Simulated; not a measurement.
# What HF and r²SCAN cost for CH4FGaSi

CH4FGaSi has 8 atoms, and is taken here as neutral and with spin multiplicity 1. A run at the r²SCAN-D4/def2-SVP level (98 basis functions) took 2.1 s, on 2 threads of an Arm Neoverse V1. Every run below took under ten seconds.

Neighbour distances: Ga–F 1.87 Å, Si–C 1.77 Å, Si–H 1.46 Å, C–H 1.08 Å. No bond of normal length joins CH4Si and GaF, which come within 2.82 Å. Single points, run with an electronic-structure code. Each run used 2 threads of an Arm Neoverse V1.

| Method | Basis | Energy (hartree) | Wall time | Notes |
| --- | --- | --- | --- | --- |
| r²SCAN-D4 | def2-SVP (98 functions) | −2354.14074 | 2.1 s | no search from other starts |
| HF | STO-3G (41 functions) | −2324.08633 | 0.87 s |  |

No ratio is drawn from the two times, since the runs differ in settings.

The r²SCAN-D4/def2-SVP run was launched with `dft run input.yaml --threads 2 --pin off --max-ram 4350MiB --events-out events.jsonl --progress --plain --runs-dir runs`.

Each time is the wall time of a single run on a shared host, where other jobs can slow it. The program was a development build of December 2026, and later builds may differ in speed. Unless noted, its times include a search for a lower state from other starts. Results belong to these settings; their convergence is not shown here.
